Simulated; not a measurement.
CH9AlOSi2 at 3 levels of theory: results, times and hardware

CH9AlOSi2 (SMILES C[SiH2][O][AlH][SiH3]) has 14 atoms, and is taken here as neutral and with spin multiplicity 1. A run at the CCSD(T)/def2-SVP level (127 basis functions) took 45 s, on 2 threads of an Intel Xeon at 2.5 GHz (Skylake/Cascade Lake).

Neighbour distances include: Al–Si 2.46 Å, Si–O 1.65 Å, Al–O 1.71 Å, Si–C 1.88 Å. Single points, computed with an electronic-structure code. Hardware for each run: 2 threads of an Intel Xeon at 2.5 GHz (Skylake/Cascade Lake).

Method   Basis                       Energy (hartree)  Correlation energy (hartree)  Wall time  Notes
MP2      def2-TZVPP (314 functions)  −938.68735        −0.74234                      43 s       17 frozen orbitals
CCSD(T)  def2-SVP (127 functions)    −938.18829        −0.67799                      45 s       17 frozen orbitals

No cost ratio is given, since the runs differ in settings.

Another geometry was used too. Neighbour distances include: Al–Si 2.41 Å, Si–O 1.64 Å, Al–O 1.68 Å, Si–C 1.90 Å. Single point, run with an electronic-structure code. Settings: def2-SVP (127 functions); no search from other starts. r²SCAN-D4 took 3.3 s on 2 threads of an Intel Xeon at 2.5 GHz (Skylake/Cascade Lake). Result: energy −939.75006 hartree.

The CCSD(T)/def2-SVP run was launched with:
    dft run input.yaml --threads 2 --pin off --max-ram 4350MiB --events-out events.jsonl --progress --plain --runs-dir runs

Each time is the wall time of a single run on a shared host, where other jobs can slow it. The program was a development build of December 2026, and later builds may differ in speed. Unless noted, its times include a search for a lower state from other starts. The results hold for the settings shown, and need not be converged.
